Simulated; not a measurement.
# C2H6Cl4O2W: results and run times by method

C2H6Cl4O2W (SMILES C[O][W]([Cl])([Cl])([Cl])([Cl])[O]C) has 15 atoms, and is taken here as neutral and with spin multiplicity 1. A run at the CCSD(T)/def2-TZVPP level (432 basis functions) finished in 40 s, on one NVIDIA H100 GPU and 4 threads of an AMD EPYC 7R13 (Zen 3). Every run below took under a minute.

Neighbour distances: W–Cl 2.30 to 2.35 Å, W–O 1.83 Å, C–O 1.39 Å, C–H 1.09 Å. Single points, run with an electronic-structure code. Settings: core potential. Hardware for each run: one NVIDIA H100 GPU and 4 threads of an AMD EPYC 7R13 (Zen 3).

| Method | Basis | Energy (hartree) | Correlation energy (hartree) | HOMO–LUMO gap (eV) | Dipole (D) | Wall time | Notes |
| --- | --- | --- | --- | --- | --- | --- | --- |
| LDA | def2-TZVPP (432 functions) | −2130.74943 | – | 2.17 | – | 5.5 s |  |
| revPBE-D4 | def2-TZVPP (432 functions) | −2138.29473 | – | 2.23 | – | 7.0 s |  |
| B97M-V | def2-TZVPP (432 functions) | −2138.06939 | – | 2.57 | – | 5.5 s |  |
| r²SCAN-D4 | def2-TZVPP (432 functions) | −2138.39643 | – | 2.48 | 1.59 | 4.9 s | also forces |
| HSE06-D4 | def2-TZVPP (432 functions) | −2137.67112 | – | 3.26 | – | 6.0 s |  |
| PBE0-D4 | def2-TZVPP (432 functions) | −2137.71405 | – | 4.02 | – | 4.5 s |  |
| ωB97X-V | def2-TZVPP (432 functions) | −2138.17491 | – | 8.21 | – | 6.0 s |  |
| PBE-QIDH | def2-TZVPP (432 functions) | −2137.23547 | – | – | – | 7.0 s | 24 frozen orbitals |
| MP2 | def2-QZVPP (769 functions) | −2136.06424 | −2.33112 | – | – | 8.0 s | 24 frozen orbitals |
| RPA@PBE | def2-TZVPP (432 functions) | −2136.79732 | −3.28063 | – | – | 9.5 s | 24 frozen orbitals |
| CCSD(T) | def2-TZVPP (432 functions) | −2135.93214 | −2.26222 | – | – | 40 s | 24 frozen orbitals |

No ratio to LDA/def2-TZVPP is drawn for the higher levels, because of different settings or a GPU on a shared host.

The CCSD(T)/def2-TZVPP run was launched with `dft run in.yaml --threads 4 --pin off --events-out ev --progress --plain --max-ram 66560MiB --backend cuda --devices 0, --max-vram 37GiB`.

Times are wall-clock times, each measured once on a host shared with other jobs, which makes it rough. Other jobs may have used the GPU too. The times of the program are those of a development build of December 2026. Unless noted, its times include a search for a lower state from other starts. Results belong to these settings; their convergence is not shown here.
